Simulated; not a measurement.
# What r²SCAN and PBE0 cost for C3H10AlNSi

C3H10AlNSi (SMILES CC1([NH][AlH2])C[SiH2]1) has 16 atoms, and is taken here as neutral and with spin multiplicity 1. A geometry optimisation at the PBE0-D4/def2-SVP level (142 basis functions) took 1.8 min, on 2 threads of an AMD EPYC 7B13 (Zen 3). Every run below took under five minutes.

Neighbour distances at the start include: Si–C 1.90 to 1.92 Å, Al–N 1.93 Å, C–N 1.44 Å, C–C 1.49 to 1.55 Å. Geometry optimisations, run with an electronic-structure code.
- r²SCAN-D4 (STO-3G, 48 functions; no search from other starts): 99 s on 1 thread of an Arm Neoverse V1; energy −698.44197 hartree, dipole 1.03 D
- PBE0-D4 (def2-SVP, 142 functions): 1.8 min on 2 threads of an AMD EPYC 7B13 (Zen 3); energy −706.25108 hartree, dipole 1.23 D

No cost ratio is given, since the runs differ in hardware and settings.

The PBE0-D4/def2-SVP run was launched with `dft run input.yaml --threads 2 --pin off --max-ram 3072MiB --backend cpu --events-out ev --progress --plain --runs-dir out`.

Times are wall-clock times, each measured once on a shared host, where other jobs can slow it. The program was a development build of December 2026, and later builds may differ in speed. Unless noted, its times include a search for a lower state from other starts. The results hold for the settings shown, and need not be converged.
